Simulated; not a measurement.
# The cost of calculations on C24H8ClCoN8

C24H8ClCoN8 has 42 atoms, and is taken here with a charge of −1 and with spin multiplicity 2. A run at the PBE0-D4/def2-TZVP level (1122 basis functions) needed 2.0 min, on one NVIDIA H100 GPU and 4 threads of an AMD EPYC 7R13 (Zen 3). Every run below took under five minutes.

Neighbour distances include: Co–Cl 2.17 Å, Co–N 1.98 Å, C–N 1.17 to 1.38 Å, C–C 1.37 to 1.44 Å. Single points, computed with an electronic-structure code. Settings: def2-TZVP (1122 functions); unrestricted; no search from other starts; density fitting. Hardware for each run: one NVIDIA H100 GPU and 4 threads of an AMD EPYC 7R13 (Zen 3).
- PBE-D4 (started from an earlier run): 24 s; energy −3199.13883 hartree
- r²SCAN-D4 (started from an earlier run): 41 s; energy −3200.33117 hartree
- PBE0-D4: 2.0 min; energy −3199.14867 hartree

No ratio to PBE-D4 is drawn for r²SCAN-D4 or PBE0-D4, because of different settings or a start from an earlier run.

The PBE0-D4 run was launched with `dft run in.yaml --threads 4 --pin off --events-out ev --progress --plain --max-ram 66560MiB --backend cuda --devices 0, --max-vram 37GiB`.

Times are wall-clock times, each measured once on a host shared with other jobs, which makes it rough. Other jobs may have used the GPU too. The times of the program are those of a development build of December 2026. Results belong to these settings; their convergence is not shown here.
